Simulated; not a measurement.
# What MP2 and CCSD(T) cost for SnSi2H2Cl

SnSi2H2Cl has 6 atoms, and is taken here with a charge of +1 and with spin multiplicity 1. A run at the CCSD(T)/def2-SVP level (90 basis functions) needed 8.4 s, on 1 thread of an Arm Neoverse V2. Every run below took under a minute.

Neighbour distances include: Sn–Cl 2.86 Å, Sn–Si 2.47 to 2.77 Å, Si–Cl 2.13 Å, Si–Si 2.27 Å. Single points, computed with an electronic-structure code. Settings: core potential. Each one ran with 1 thread of an Arm Neoverse V2.

| Method | Basis | Energy (hartree) | Correlation energy (hartree) | Wall time | Notes |
| --- | --- | --- | --- | --- | --- |
| MP2 | def2-TZVPP (204 functions) | −1252.34624 | −0.71946 | 11 s | 19 frozen orbitals |
| CCSD(T) | def2-SVP (90 functions) | −1251.72709 | −0.47439 | 8.4 s | 19 frozen orbitals |

No cost ratio is given, since the runs differ in settings.

The CCSD(T)/def2-SVP run was launched with `dft run input.yaml --threads 1 --pin off --max-ram 2610MiB --events-out events.jsonl --progress --plain --runs-dir runs`.

Times are wall-clock times, each measured once on a host shared with other jobs, which makes it rough. The times of the program are those of a development build of December 2026. Unless noted, its times include a search for a lower state from other starts. Results belong to these settings; their convergence is not shown here.
